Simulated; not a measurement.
C4H6FN at 2 levels of theory: results, times and hardware

C4H6FN (SMILES C=NC1CC1F) has 12 atoms, and is taken here as neutral and with spin multiplicity 1. A run at the r²SCAN-D4/def2-SVP level (114 basis functions) took 1.2 s, on 2 threads of an Intel Xeon Platinum 8375C (Ice Lake). Every run below took under ten seconds.

Neighbour distances: C–F 1.36 Å, C–N 1.25 to 1.40 Å, C–C 1.49 to 1.51 Å, C–H 1.08 to 1.09 Å. Single points, computed with an electronic-structure code. Hardware for each run: 2 threads of an Intel Xeon Platinum 8375C (Ice Lake).

Method     Basis                     Energy (hartree)  Wall time  Notes
r²SCAN-D4  def2-SVP (114 functions)  −310.15874        1.2 s      no search from other starts
HF         STO-3G (36 functions)     −304.80054        0.18 s

No ratio is drawn from the two times, since the runs differ in settings.

The r²SCAN-D4/def2-SVP run was launched with:
    dft run input.yaml --threads 2 --pin off --max-ram 4350MiB --events-out events.jsonl --progress --plain --runs-dir runs

Times are wall-clock times, each measured once on a host shared with other jobs, which makes it rough. The program was a development build of December 2026, and later builds may differ in speed. Unless noted, its times include a search for a lower state from other starts. Results belong to these settings; their convergence is not shown here.
